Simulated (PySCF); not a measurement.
# C4H5BF3NO: results and run times by method

C4H5BF3NO (SMILES [BH3-][N+]#CCC(=O)C(F)(F)F) has 15 atoms, and is taken here as neutral and with spin multiplicity 1. An NMR calculation at the PBE0/pcSseg-1 level (195 basis functions) finished in 31 s in PySCF, on 1 thread of an Arm Neoverse V1. Every run below took under five minutes.

Neighbour distances include: C–F 1.32 to 1.34 Å, C–O 1.19 Å, C–N 1.15 Å, B–N 1.45 Å. NMR calculations with field gradients, computed with PySCF 2.14.0 (with in-house routines). Settings: density fitting. Each run used 1 thread of an Arm Neoverse V1.
- B97-D (ANO-RCC-VDZP, 165 functions; also a triplet excitation): 2.3 min; mean C shielding 78.2 ppm, mean H shielding 28.90 ppm, HOMO–LUMO gap 2.89 eV
- PBE0 (pcSseg-1, 195 functions): 31 s; mean C shielding 74.7 ppm, mean H shielding 28.84 ppm, HOMO–LUMO gap 5.22 eV

No cost ratio is given, since the runs differ in settings.

Times are wall-clock times, each measured once on a shared host, where other jobs can slow it. The results hold for the settings shown, and need not be converged.
